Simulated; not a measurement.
# C28H12CoN4 at 7 levels of theory: results, times and hardware

C28H12CoN4 has 45 atoms, and is taken here as neutral and with spin multiplicity 2. A run at the RPA@PBE/def2-SVP level (539 basis functions) finished in 22 s, on one NVIDIA H100 GPU and 2 threads of an AMD EPYC 7R13 (Zen 3), building on an earlier run. Every run below took under a minute.

Neighbour distances: Co–N 1.98 Å, C–N 1.38 Å, C–C 1.23 to 1.44 Å, C–H 1.08 to 1.09 Å. Single points, computed with an electronic-structure code. Settings: unrestricted. Hardware for each run: one NVIDIA H100 GPU and 2 threads of an AMD EPYC 7R13 (Zen 3).

| Method | Basis | Energy (hartree) | Correlation energy (hartree) | Wall time | Notes |
| --- | --- | --- | --- | --- | --- |
| PBE-D4 | def2-SVP (539 functions) | −2673.03332 | – | 20 s | no search from other starts; density fitting; started from an earlier run; also forces |
| r²SCAN-D4 | def2-SVP (539 functions) | −2674.02896 | – | 24 s | no search from other starts; density fitting; started from an earlier run |
| HF | 6-31G (339 functions) | −2665.58542 | – | 18 s | no search from other starts |
| B3LYP-D4 | 6-31G (339 functions) | −2675.47559 | – | 23 s | no search from other starts |
| PBE0-D4 | def2-SVP (539 functions) | −2673.06249 | – | 54 s | density fitting; started from an earlier run |
| MP2 | def2-SVP (539 functions) | −2669.51874 | −4.36766 | 29 s | 37 frozen orbitals; no search from other starts; started from an earlier run |
| RPA@PBE | def2-SVP (539 functions) | −2671.71439 | −6.98000 | 22 s | 37 frozen orbitals; no search from other starts; started from an earlier run |

No ratio to PBE-D4/def2-SVP is drawn for the higher levels, since the runs differ in settings. ⟨S²⟩ of the unrestricted determinant reaches 4.19, against 0.75 for a pure spin state.

The RPA@PBE/def2-SVP run was launched with `dft run in.yaml --threads 2 --pin off --events-out ev --progress --plain --max-ram 32768MiB --backend cuda --devices 0, --max-vram 18GiB`.

Times are wall-clock times, each measured once on a host shared with other jobs, which makes it rough. Other jobs may have used the GPU too. The times of the program are those of a development build of December 2026. Unless noted, its times include a search for a lower state from other starts. The results hold for the settings shown, and need not be converged.
